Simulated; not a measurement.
# Timings for CHGeNSb: HF and r²SCAN

CHGeNSb (SMILES [GeH]=[N][C]#[Sb]) has 5 atoms, and is taken here as neutral and with spin multiplicity 2. A run at the r²SCAN-D4/def2-SVP level (91 basis functions) took 1.7 s, on 2 threads of an Intel Xeon 6975P-C (Granite Rapids). Every run below took under ten seconds.

Neighbour distances: C–Sb 1.96 Å, Ge–N 1.80 Å, C–N 1.20 Å, Ge–H 1.65 Å. Single points, computed with an electronic-structure code. Settings: unrestricted. Hardware for each run: 2 threads of an Intel Xeon 6975P-C (Granite Rapids).

| Method | Basis | Energy (hartree) | Wall time | Notes |
| --- | --- | --- | --- | --- |
| r²SCAN-D4 | def2-SVP (91 functions) | −2410.35055 | 1.7 s | no search from other starts; core potential |
| HF | STO-3G (56 functions) | −8394.78252 | 2.3 s |  |

No ratio is drawn from the two times, since the runs differ in settings. ⟨S²⟩ of the unrestricted determinant reaches 1.77, against 0.75 for a pure spin state.

The r²SCAN-D4/def2-SVP run was launched with `dft run input.yaml --threads 2 --pin off --max-ram 4350MiB --events-out events.jsonl --progress --plain --runs-dir runs`.

Each time is the wall time of a single run on a shared host, where other jobs can slow it. The times of the program are those of a development build of December 2026. Unless noted, its times include a search for a lower state from other starts. Results belong to these settings; their convergence is not shown here.
